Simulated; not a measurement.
# What BLYP and CCSD(T) cost for MoN2H3OF

MoN2H3OF (SMILES [NH]=[Mo](=[NH])([OH])[F]) has 8 atoms, and is taken here as neutral and with spin multiplicity 1. A run at the CCSD(T)/def2-TZVPP level (222 basis functions) needed 48 s, on 4 threads of an Intel Xeon 6975P-C (Granite Rapids).

Neighbour distances include: Mo–F 1.86 Å, Mo–O 1.88 Å, Mo–N 1.72 Å, O–H 0.96 Å. Single points, computed with an electronic-structure code. Settings: core potential. Each run used 4 threads of an Intel Xeon 6975P-C (Granite Rapids).

| Method | Basis | Energy (hartree) | Correlation energy (hartree) | HOMO–LUMO gap (eV) | Dipole (D) | Wall time | Notes |
| --- | --- | --- | --- | --- | --- | --- | --- |
| BLYP-D4 | def2-TZVPP (222 functions) | −354.81940 | – | 4.29 | – | 1.0 s |  |
| revPBE-D4 | def2-TZVPP (222 functions) | −354.85187 | – | 4.35 | – | 1.0 s |  |
| B97M-V | def2-TZVPP (222 functions) | −354.77365 | – | 4.78 | – | 3.1 s |  |
| r²SCAN-D4 | def2-TZVPP (222 functions) | −354.76119 | – | 4.69 | 2.89 | 1.9 s | also forces |
| BHLYP-D4 | def2-TZVPP (222 functions) | −354.55550 | – | 8.65 | – | 1.4 s |  |
| HSE06-D4 | def2-TZVPP (222 functions) | −354.51392 | – | 5.70 | – | 1.4 s |  |
| PBE0-D4 | def2-TZVPP (222 functions) | −354.52708 | – | 6.48 | – | 1.3 s |  |
| B2PLYP | def2-TZVPP (222 functions) | −354.58693 | – | – | – | 3.6 s | 4 frozen orbitals |
| MP2 | def2-QZVPP (399 functions) | −354.31437 | −1.65089 | – | – | 8.5 s | 4 frozen orbitals |
| RPA@PBE | def2-TZVPP (222 functions) | −354.72928 | −2.16984 | – | – | 2.9 s | 4 frozen orbitals |
| CCSD(T) | def2-TZVPP (222 functions) | −354.18428 | −1.53927 | – | – | 48 s | 4 frozen orbitals |

At the same numerical settings on the same kind of machine, B2PLYP/def2-TZVPP took about 3.6 times as long as BLYP-D4/def2-TZVPP, RPA@PBE/def2-TZVPP about 2.9 times and CCSD(T)/def2-TZVPP about 48 times. No ratio to BLYP-D4/def2-TZVPP is drawn for r²SCAN-D4/def2-TZVPP or MP2/def2-QZVPP, since the runs differ in settings.

The CCSD(T)/def2-TZVPP run was launched with `dft run in.yaml --threads 4 --pin off --events-out ev --progress --plain --max-ram 10444MiB`.

Each time is the wall time of a single run on a shared host, where other jobs can slow it. The times of the program are those of a development build of December 2026. Unless noted, its times include a search for a lower state from other starts. Results belong to these settings; their convergence is not shown here.
